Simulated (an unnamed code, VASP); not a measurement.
# What PBE and HSE06 cost for YAuGe

The system is a crystal of composition YAuGe. A run at the HSE06 level (6 atoms, 3×3×2 k mesh) needed 43 min in VASP, with 1 MPI rank on an Intel Xeon Platinum 8559C (Emerald Rapids).

Cell: 6 atoms, space group P6_3mc, edges of 4.405, 4.405 and 7.301 Å, angles of 90°, 90° and 60°, 20.45 Å³ per atom. Single point with forces and stress, computed with VASP 6.6.1. Settings: plane waves to 410 eV with PAW (Au, Ge_d, Y_sv); a 3×3×2 k mesh; no spin polarisation. HSE06 took 43 min with 1 MPI rank on an Intel Xeon Platinum 8559C (Emerald Rapids). Result: no gap, pressure 1.3 GPa, largest force 0.173 eV/Å.

The time of HSE06 includes a first step with PBE, which took 24 s.

The starting cell is the same as above. Relaxation of cell and atoms, run with the unnamed code. Further output: DOS, Bader charges, populations and fields on a grid. Settings: plane waves to 420 eV with PAW; a 9×9×5 k mesh; no spin polarisation; started from an earlier run; PBE. Result: relaxed volume 21.24 Å³/atom, no gap.

Each step of the HSE06 run was launched with `mpirun -np 1 vasp_std > vasp.out`.

Each time is the wall time of a single run on a shared host, where other jobs can slow it. The unnamed code was a development build of December 2026. The 3×3×2 mesh is coarse, and a denser one would cost more. Results belong to these settings; their convergence is not shown here.
